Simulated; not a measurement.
The cost of calculations on In2O3

The system is a periodic cell of composition In2O3. A run at the PBE0 level (80 atoms, 1×1×1 shifted k mesh) took 16 min, on 7 threads of an Arm Neoverse V2.

Cell: 80 atoms, space group P1, edges of 10.161, 10.161 and 10.446 Å, angles of 90°, 13.48 Å³ per atom. Single points with forces, populations and analysis of states, computed with an electronic-structure code. Settings: plane waves to 420 eV with PAW; a 1×1×1 shifted k mesh; no spin polarisation; symmetry off. Hardware for each run: 7 threads of an Arm Neoverse V2.

Method  Gap (eV)  Largest force (eV/Å)  Wall time  Notes
PBEsol  1.03      15.124                93 s       also stress
PBE0    2.97      15.543                16 min

No cost ratio is given, since the runs differ in settings. From PBEsol to PBE0 the gap goes from 1.03 to 2.97 eV. The forces show that the atoms are well away from equilibrium.

The PBE0 run was launched with:
    dft run in.yaml --threads 7 --pin off --max-ram 13300MiB --runs-dir r --events-out ev --progress --plain

Times are wall-clock times, each measured once on a host shared with other jobs, which makes it rough. The program was a development build of December 2026, and later builds may differ in speed. Gaps are read on the k mesh, which can miss the band edges. The results hold for the settings shown, and need not be converged.
